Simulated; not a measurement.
BaCa2I6 at 2 levels of theory: results, times and hardware

The system is a crystal of composition BaCa2I6. A relaxation of cell and atoms at the r²SCAN+rVV10 level (9 atoms, 4×4×4 k mesh) finished in 3.5 min, on 4 threads of an Arm Neoverse V2. Every run below took under five minutes.

Starting cell: 9 atoms, space group C2/m, edges of 8.394, 8.394 and 10.679 Å, angles of 122.1°, 122.1° and 41.4°, 45.49 Å³ per atom. Relaxation of cell and atoms, computed with an electronic-structure code. Settings: plane waves to 500 eV with PAW; a 4×4×4 k mesh; no spin polarisation. r²SCAN+rVV10 took 3.5 min on 4 threads of an Arm Neoverse V2. Result: relaxed volume 46.20 Å³/atom, gap 4.15 eV.

Starting cell: 9 atoms, space group C2/m, edges of 8.016, 8.016 and 10.703 Å, angles of 103.2°, 103.2° and 39.8°, 47.50 Å³ per atom. Relaxation of cell and atoms, computed with an electronic-structure code. Settings: plane waves to 420 eV with PAW; a 4×4×2 k mesh; no spin polarisation. PBEsol took 2.4 min on 4 threads of an Arm Neoverse V1. Result: relaxed volume 49.93 Å³/atom, gap 3.74 eV.

The r²SCAN+rVV10 run was launched with:
    dft run input.yaml --threads 4 --pin off --max-ram 4608MiB --backend cpu --events-out ev --progress --plain --runs-dir out

Each time is the wall time of a single run on a shared host, where other jobs can slow it. The program was a development build of December 2026, and later builds may differ in speed. Gaps are read on the k mesh, which can miss the band edges. The results hold for the settings shown, and need not be converged.
